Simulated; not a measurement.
# The cost of calculations on C2H7BGe

C2H7BGe (SMILES B[C](=C)[GeH3]) has 11 atoms, and is taken here as neutral and with spin multiplicity 1. A run at the CCSD(T)/def2-SVP level (109 basis functions) needed 17 s, on 2 threads of an AMD EPYC 7R43 (Zen 3). Every run below took under a minute.

Neighbour distances include: Ge–C 1.96 Å, C–C 1.35 Å, B–C 1.55 Å, Ge–H 1.54 to 1.55 Å. Single points, run with an electronic-structure code. Each one ran with 2 threads of an AMD EPYC 7R43 (Zen 3).

| Method | Basis | Energy (hartree) | Correlation energy (hartree) | Wall time | Notes |
| --- | --- | --- | --- | --- | --- |
| MP2 | def2-TZVPP (239 functions) | −2180.53896 | −0.68705 | 9.9 s | 12 frozen orbitals |
| CCSD(T) | def2-SVP (109 functions) | −2180.12455 | −0.65019 | 17 s | 12 frozen orbitals |

No ratio is drawn from the two times, since the runs differ in settings.

Another geometry was used too. Neighbour distances include: Ge–C 1.98 Å, C–C 1.33 Å, B–C 1.53 Å, Ge–H 1.50 Å. Single point, run with an electronic-structure code. Settings: def2-SVP (109 functions); no search from other starts. r²SCAN-D4 took 3.3 s on 2 threads of an AMD EPYC 7R43 (Zen 3). Result: energy −2181.79145 hartree, HOMO–LUMO gap 4.46 eV.

The CCSD(T)/def2-SVP run was launched with `dft run input.yaml --threads 2 --pin off --max-ram 5220MiB --events-out events.jsonl --progress --plain --runs-dir runs`.

Times are wall-clock times, each measured once on a shared host, where other jobs can slow it. The program was a development build of December 2026, and later builds may differ in speed. Unless noted, its times include a search for a lower state from other starts. Results belong to these settings; their convergence is not shown here.
